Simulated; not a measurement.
# The cost of calculations on CMo

CMo has 2 atoms, and is taken here as neutral and with spin multiplicity 1. A run at the CCSDT(Q)/def2-TZVPP level (87 basis functions) took 27 s, on one NVIDIA H100 GPU and 2 threads of an AMD EPYC 7R13 (Zen 3). Every run below took under five minutes.

Neighbour distances: Mo–C 1.65 Å. Single points, computed with an electronic-structure code. Settings: core potential.

| Method | Basis | Energy (hartree) | Correlation energy (hartree) | Dipole (D) | Wall time | Hardware | Notes |
| --- | --- | --- | --- | --- | --- | --- | --- |
| PBE | def2-TZVPP (87 functions) | −106.10630 | – | – | 33 s | 1 thread, AMD EPYC 7R13 (Zen 3) | unrestricted |
| r²SCAN | def2-TZVPP (87 functions) | −106.13397 | – | 5.23 | 68 s | 1 thread, AMD EPYC 7R13 (Zen 3) | unrestricted; also forces |
| HF | def2-TZVPP (87 functions) | −105.22649 | – | – | 12 s | 1 thread, AMD EPYC 7R13 (Zen 3) | unrestricted |
| B3LYP | def2-TZVPP (87 functions) | −106.14981 | – | – | 17 s | 1 thread, AMD EPYC 7R13 (Zen 3) | unrestricted |
| PBE0 | def2-TZVPP (87 functions) | −106.06247 | – | 5.88 | 15 s | 1 thread, AMD EPYC 7R13 (Zen 3) | unrestricted; also forces |
| r²SCAN0 | def2-TZVPP (87 functions) | −106.07616 | – | – | 16 s | 1 thread, AMD EPYC 7R13 (Zen 3) | unrestricted |
| B2PLYP | def2-TZVPP (87 functions) | −105.93355 | – | – | 19 s | 1 thread, AMD EPYC 7R13 (Zen 3) | 5 frozen orbitals; unrestricted |
| MP2 | def2-SVP (45 functions) | −105.44540 | −0.32515 | – | 1.0 s | 1 thread, Intel Xeon Platinum 8488C (Sapphire Rapids) | 5 frozen orbitals; no search from other starts; also forces |
| RPA@PBE | def2-TZVPP (87 functions) | −105.72679 | −0.53670 | – | 37 s | 1 thread, AMD EPYC 7R13 (Zen 3) | 5 frozen orbitals; unrestricted |
| CCSD(T) | def2-TZVPP (87 functions) | −105.56684 | −0.37721 | – | 15 s | 1 thread, AMD EPYC 7R13 (Zen 3) | 5 frozen orbitals; also forces |
| CCSD(T) | def2-QZVPP (138 functions) | −105.58694 | −0.39332 | – | 6.0 s | 1 × NVIDIA H100 + 2 threads, AMD EPYC 7R13 (Zen 3) | 5 frozen orbitals |
| CCSDT(Q) | def2-TZVPP (87 functions) | −105.57060 | −0.38097 | – | 27 s | 1 × NVIDIA H100 + 2 threads, AMD EPYC 7R13 (Zen 3) | 5 frozen orbitals |

No ratio to PBE/def2-TZVPP is drawn for the higher levels, because of different hardware or settings or searches for a lower state. ⟨S²⟩ of the unrestricted determinant reaches 2.26, against 0.00 for a pure spin state. CCSDT(Q)/def2-TZVPP lies 3.76 millihartree below CCSD(T)/def2-TZVPP.

The CCSDT(Q)/def2-TZVPP run was launched with `dft run in.yaml --threads 2 --pin off --events-out ev --progress --plain --max-ram 24576MiB --backend cuda --devices 0, --max-vram 18GiB`.

Times are wall-clock times, each measured once on a shared host, where other jobs can slow it. Other jobs may have used the GPU too. The program was a development build of December 2026, and later builds may differ in speed. Unless noted, its times include a search for a lower state from other starts. Results belong to these settings; their convergence is not shown here.
